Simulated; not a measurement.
# How long does HSE06 take for MoCu31O16?

The system is a supercell of composition MoCu31O16 with a charge of +2 per cell. A run at the HSE06 level (48 atoms, 1×1×1 shifted k mesh) took 34 s, on one NVIDIA GB200 GPU and 8 threads of an Arm Neoverse V2. Every run below took under a minute.

Cell: 48 atoms, edges of 8.445 Å, angles of 90°, 12.55 Å³ per atom. Single points with forces, populations and analysis of states, computed with an electronic-structure code. Settings: a 1×1×1 shifted k mesh; spin-polarised; symmetry off. Each run used one NVIDIA GB200 GPU and 8 threads of an Arm Neoverse V2.

| Method | Basis | Gap (eV) | Largest force (eV/Å) | Net moment (μB) | Wall time |
| --- | --- | --- | --- | --- | --- |
| r²SCAN | PAW, 500 eV | 0.54 | 0.412 | 1.00 | 11 s |
| HSE06 | PAW, 420 eV | 1.38 | 0.550 | 1.00 | 34 s |

No cost ratio is given, since the runs differ in settings. At one k point in this cell, the results of HSE06 may be off.

The HSE06 run was launched with `dft run in.yaml --threads 8 --pin off --max-ram 118750MiB --runs-dir r --events-out ev --progress --plain --backend cuda --devices 0, --max-vram 170GiB`.

Each time is the wall time of a single run on a host shared with other jobs, which makes it rough. Other jobs may have used the GPU too. The program was a development build of December 2026, and later builds may differ in speed. With spin, its times can include a search for a lower state. Gaps lie between the cell's highest filled and lowest empty level on the k mesh. The 1×1×1 mesh is coarse, and a denser one would cost more. Results belong to these settings; their convergence is not shown here.
